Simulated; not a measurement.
Re6 at 7 levels of theory: results, times and hardware

Re6 has 6 atoms, and is taken here with a charge of +1 and with spin multiplicity 2. A run at the RPA@PBE/def2-TZVP level (240 basis functions) needed 14 s, on 4 threads of an AMD EPYC 9R45 (Zen 5), building on an earlier run. Every run below took under a minute.

Neighbour distances: Re–Re 2.28 to 3.69 Å. Single points, computed with an electronic-structure code. Settings: def2-TZVP (240 functions); unrestricted; no search from other starts; core potential; started from an earlier run. Hardware for each run: 4 threads of an AMD EPYC 9R45 (Zen 5).

Method     Energy (hartree)  Correlation energy (hartree)  Wall time  Notes
PBE-D4     −469.84178        –                             9.5 s      also forces
revPBE-D4  −470.04059        –                             8.5 s
B97M-V     −469.34705        –                             29 s
r²SCAN-D4  −469.71339        –                             34 s
PBE0-D4    −469.35835        –                             53 s
MP2        −467.08253        −2.42088                      22 s       no frozen orbitals
RPA@PBE    −467.87129        −3.71322                      14 s       no frozen orbitals

No ratio to PBE-D4 is drawn for the higher levels, since the runs differ in settings. ⟨S²⟩ of the unrestricted determinant reaches 10.22, against 0.75 for a pure spin state.

The RPA@PBE run was launched with:
    dft run in.yaml --threads 4 --pin off --events-out ev --progress --plain --max-ram 4787MiB

Each time is the wall time of a single run on a host shared with other jobs, which makes it rough. The times of the program are those of a development build of December 2026. Results belong to these settings; their convergence is not shown here.
